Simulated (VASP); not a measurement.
# Timings for As2Te2: PBEsol and r²SCAN

The system is a slab of composition As2Te2. A run at the r²SCAN level (4 atoms, 5×5×5 k mesh) took 2.7 min in VASP, with 1 MPI rank on an Intel Xeon Platinum 8481C (Sapphire Rapids). Every run below took under five minutes.

Starting cell: 4 atoms, edges of 4.197, 4.197 and 17.140 Å, angles of 90°, 90° and 60°. Relaxation of the atoms, computed with VASP 6.6.1. Settings: plane waves to 450 eV with PAW (As, Te); a 5×5×1 k mesh; no spin polarisation. PBEsol took 3.9 min with 1 MPI rank on an Intel Xeon. Result: no gap.

Another structure of this composition: 4 atoms, edges of 4.197, 4.197 and 8.599 Å, angles of 60.8°, 60.8° and 60°. Single point with forces and stress, computed with VASP 6.6.1. Settings: plane waves to 440 eV with PAW (As, Te); a 5×5×5 k mesh; no spin polarisation. r²SCAN took 2.7 min with 1 MPI rank on an Intel Xeon Platinum 8481C (Sapphire Rapids). Result: no gap, largest force 0.538 eV/Å.

The forces show that the atoms are well away from equilibrium. The time of r²SCAN includes a first step with PBE, which took 37 s.

Each step of the r²SCAN run was launched with `mpirun -np 1 vasp_std > vasp.out`.

Each time is the wall time of a single run on a host shared with other jobs, which makes it rough. The results hold for the settings shown, and need not be converged.
